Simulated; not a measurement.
# BSiH3ClF: results and run times by method

BSiH3ClF has 7 atoms, and is taken here with a charge of +1 and with spin multiplicity 2. A run at the CAM-B3LYP/aug-cc-pVTZ level (261 basis functions) needed 19 s, on 2 threads of an Arm Neoverse V2.

Neighbour distances include: Si–Cl 2.06 Å, Si–F 1.60 Å, B–Si 2.00 Å, Si–H 1.48 Å. Single point with forces, computed with an electronic-structure code. Settings: aug-cc-pVTZ (261 functions); unrestricted. CAM-B3LYP took 19 s on 2 threads of an Arm Neoverse V2. Result: energy −875.92333 hartree.

Another geometry was used too. Neighbour distances include: Si–Cl 2.17 Å, Si–F 1.49 Å, B–Si 1.93 Å, Si–H 1.51 Å. The geometry need not be a minimum. Single point, computed with an electronic-structure code. Settings: ANO-RCC-VTZP (170 functions); unrestricted. B3LYP5 took 9.0 s on 2 threads of an Arm Neoverse V2. Result: energy −877.91498 hartree.

The CAM-B3LYP/aug-cc-pVTZ run was launched with `dft run in.yaml --threads 2 --pin off --events-out ev --progress --plain --max-ram 4352MiB`.

Each time is the wall time of a single run on a shared host, where other jobs can slow it. The program was a development build of December 2026, and later builds may differ in speed. Unless noted, its times include a search for a lower state from other starts. Results belong to these settings; their convergence is not shown here.
